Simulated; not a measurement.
# C5H10S: results and run times by method

C5H10S (SMILES CC(S)C1CC1) has 16 atoms, and is taken here as neutral and with spin multiplicity 1. A run at the r²SCAN-D4/def2-SVP level (138 basis functions) took 1.5 s, on 4 threads of an Arm Neoverse V2. Every run below took under ten seconds.

Neighbour distances: C–S 1.85 Å, C–C 1.50 to 1.52 Å, S–H 1.33 Å, C–H 1.08 to 1.09 Å. Single points, computed with an electronic-structure code. Each one ran with 4 threads of an Arm Neoverse V2.

| Method | Basis | Energy (hartree) | Wall time | Notes |
| --- | --- | --- | --- | --- |
| r²SCAN-D4 | def2-SVP (138 functions) | −594.29770 | 1.5 s | no search from other starts |
| HF | STO-3G (44 functions) | −585.99659 | 0.14 s |  |

No cost ratio is given, since the runs differ in settings.

The r²SCAN-D4/def2-SVP run was launched with `dft run input.yaml --threads 4 --pin off --max-ram 8700MiB --events-out events.jsonl --progress --plain --runs-dir runs`.

Each time is the wall time of a single run on a host shared with other jobs, which makes it rough. The times of the program are those of a development build of December 2026. Unless noted, its times include a search for a lower state from other starts. Results belong to these settings; their convergence is not shown here.
